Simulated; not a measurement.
# C3H9BF2Si2: results and run times by method

C3H9BF2Si2 (SMILES FB(F)C1CC[SiH2][SiH2]1) has 17 atoms, and is taken here as neutral and with spin multiplicity 3, which need not be its ground state. A run at the PBE0/def2-SVPD level (246 basis functions) finished in 68 s, on 4 threads of an Arm Neoverse V1.

Neighbour distances include: Si–Si 2.35 Å, Si–C 1.91 to 1.93 Å, B–F 1.33 Å, C–C 1.54 Å. Single point, run with an electronic-structure code. Settings: def2-SVPD (246 functions); unrestricted. PBE0 took 68 s on 4 threads of an Arm Neoverse V1. Result: energy −922.16260 hartree.

Another geometry was used too. Neighbour distances include: Si–Si 2.32 Å, Si–C 1.91 to 1.95 Å, B–F 1.33 Å, C–C 1.53 to 1.54 Å. Single point, computed with an electronic-structure code. Settings: def2-SVP (165 functions); unrestricted; no search from other starts. r²SCAN-D4 took 7.5 s on 4 threads of an Arm Neoverse V1. Result: energy −922.52498 hartree.

The PBE0/def2-SVPD run was launched with `dft run input.yaml --threads 4 --pin off --max-ram 7830MiB --events-out events.jsonl --progress --plain --runs-dir runs`.

Times are wall-clock times, each measured once on a shared host, where other jobs can slow it. The program was a development build of December 2026, and later builds may differ in speed. Unless noted, its times include a search for a lower state from other starts. Results belong to these settings; their convergence is not shown here.
